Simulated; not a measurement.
AlSi47C47: results and run times by method

The system is a supercell of composition AlSi47C47 with a charge of +2 per cell. A run at the HSE06 level (95 atoms, 1×1×1 shifted k mesh) finished in 4.4 min, on 8 threads of an Intel Xeon 6975P-C (Granite Rapids). Every run below took under five minutes.

Cell: 95 atoms, edges of 10.718, 10.718 and 10.129 Å, angles of 90°, 90° and 120°, 10.61 Å³ per atom. Single points with forces, run with an electronic-structure code. Settings: a 1×1×1 shifted k mesh; spin-polarised; total moment held. Each one ran with 8 threads of an Intel Xeon 6975P-C (Granite Rapids).

Method  Basis                         Gap (eV)  Largest force (eV/Å)  Net moment (μB)  Wall time
r²SCAN  PAW (an earlier set), 500 eV  0.09      0.184                 1.00             24 s
HSE06   PAW (an earlier set), 420 eV  –         0.306                 –                4.4 min

No ratio is drawn from the two times, since the runs differ in settings. At one k point in this cell, the results of HSE06 may be off.

The HSE06 run was launched with:
    dft run input.yaml --threads 8 --pin off --max-ram 19783MiB --backend cpu --events-out ev --progress --plain --runs-dir out

Each time is the wall time of a single run on a shared host, where other jobs can slow it. The program was a development build of December 2026, and later builds may differ in speed. With spin, its times can include a search for a lower state. Gaps lie between the cell's highest filled and lowest empty level on the k mesh. The results hold for the settings shown, and need not be converged.
